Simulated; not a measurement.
# What PBE and CCSD(T) cost for SiHSO

SiHSO (SMILES O[Si+]=S) has 4 atoms, and is taken here with a charge of +1 and with spin multiplicity 1. A run at the CCSD(T)/def2-TZVPP level (129 basis functions) needed 6.5 s, on 2 threads of an Arm Neoverse V2.

Neighbour distances: Si–S 1.88 Å, Si–O 1.55 Å, O–H 0.97 Å. Single points, computed with an electronic-structure code. Settings: def2-TZVPP (129 functions). Each one ran with 2 threads of an Arm Neoverse V2.
- PBE-D4: 1.0 s; energy −762.89850 hartree
- r²SCAN-D4: 2.1 s; energy −763.19896 hartree
- B3LYP-D4: 1.2 s; energy −763.32609 hartree
- PBE0-D4: 1.1 s; energy −762.94713 hartree, HOMO–LUMO gap 5.43 eV
- ωB97M-V: 3.7 s; energy −763.23117 hartree
- CCSD(T) (11 frozen orbitals): 6.5 s; energy −762.24302 hartree, correlation energy −0.53482 hartree

At the same numerical settings on the same kind of machine, r²SCAN-D4 took about 2.1 times as long as PBE-D4, ωB97M-V about 3.7 times and CCSD(T) about 6.5 times.

The CCSD(T) run was launched with `dft run in.yaml --threads 2 --pin off --events-out ev --progress --plain --max-ram 4352MiB`.

Each time is the wall time of a single run on a shared host, where other jobs can slow it. The times of the program are those of a development build of December 2026. Unless noted, its times include a search for a lower state from other starts. The results hold for the settings shown, and need not be converged.
